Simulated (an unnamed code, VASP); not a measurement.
# How long does r²SCAN take for TaAlO4?

The system is a periodic cell of composition TaAlO4. A run at the r²SCAN level (24 atoms, 5×2×5 k mesh) needed 87 s in the unnamed code, on 1 thread of an Arm Neoverse V2.

Cell: 24 atoms, space group Pbcn, edges of 4.475, 11.285 and 4.760 Å, angles of 90°, 10.01 Å³ per atom. Single points with forces and stress, computed with the unnamed code. Settings: no spin polarisation. Hardware for each run: 1 thread of an Arm Neoverse V2.
- PBE (plane waves to 420 eV with PAW; 4×2×4 mesh): 21 s; gap 3.47 eV, pressure 6.5 GPa, largest force 0.115 eV/Å
- r²SCAN (plane waves to 500 eV with PAW; 5×2×5 mesh; also populations and field gradients): 87 s; gap 3.88 eV, pressure −0.4 GPa, largest force 0.153 eV/Å

No cost ratio is given, since the runs differ in settings.

The cell is the same as above. Single point with forces, stress and field gradients, run with VASP 6.6.1. Settings: plane waves to 580 eV with PAW (Al, O, Ta_pv); a 5×2×5 k mesh; no spin polarisation; r²SCAN on one NVIDIA H100 GPU and 1 MPI rank on an AMD EPYC 7R13 (Zen 3). Result: gap 3.87 eV, pressure 0.2 GPa, largest force 0.014 eV/Å.

The r²SCAN (unnamed code) run was launched with `dft run input.yaml --threads 1 --pin off --max-ram 3072MiB --backend cpu --events-out ev --progress --plain --runs-dir out`.

Each time is the wall time of a single run on a shared host, where other jobs can slow it. The unnamed code was a development build of December 2026, and later builds may differ in speed. Gaps are read on the k mesh, which can miss the band edges. The results hold for the settings shown, and need not be converged.
